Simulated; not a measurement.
Timings for B32SiAs31: PBEsol and HSE06

The system is a supercell of composition B32SiAs31 with a charge of +1 per cell. A run at the HSE06 level (64 atoms, 1×1×1 shifted k mesh) took 30 s, on one NVIDIA GB200 GPU and 8 threads of an Arm Neoverse V2. Every run below took under a minute.

Cell: 64 atoms, edges of 9.536 Å, angles of 90°, 13.55 Å³ per atom. Single point with forces, populations and analysis of states, run with an electronic-structure code. Settings: plane waves to 420 eV with PAW; a 1×1×1 shifted k mesh; spin-polarised; symmetry off. HSE06 took 30 s on one NVIDIA GB200 GPU and 8 threads of an Arm Neoverse V2. Result: largest force 0.088 eV/Å.

At one k point in this cell, the results of HSE06 may be off.

Starting cell: 64 atoms, edges of 9.536 Å, angles of 90°, 13.55 Å³ per atom. Its atoms' positions may differ from those above. Relaxation of the atoms, computed with an electronic-structure code. Further output: populations. Settings: plane waves to 420 eV with PAW; a 1×1×1 shifted k mesh; no spin polarisation; symmetry off. PBEsol took 5.2 s on one NVIDIA GB200 GPU and 8 threads of an Arm Neoverse V2. Result: gap 0.17 eV.

The HSE06 run was launched with:
    dft run in.yaml --threads 8 --pin off --max-ram 118750MiB --runs-dir r --events-out ev --progress --plain --backend cuda --devices 0, --max-vram 170GiB

Each time is the wall time of a single run on a shared host, where other jobs can slow it. Other jobs may have used the GPU too. The program was a development build of December 2026, and later builds may differ in speed. With spin, its times can include a search for a lower state. Gaps lie between the cell's highest filled and lowest empty level on the k mesh. Results belong to these settings; their convergence is not shown here.
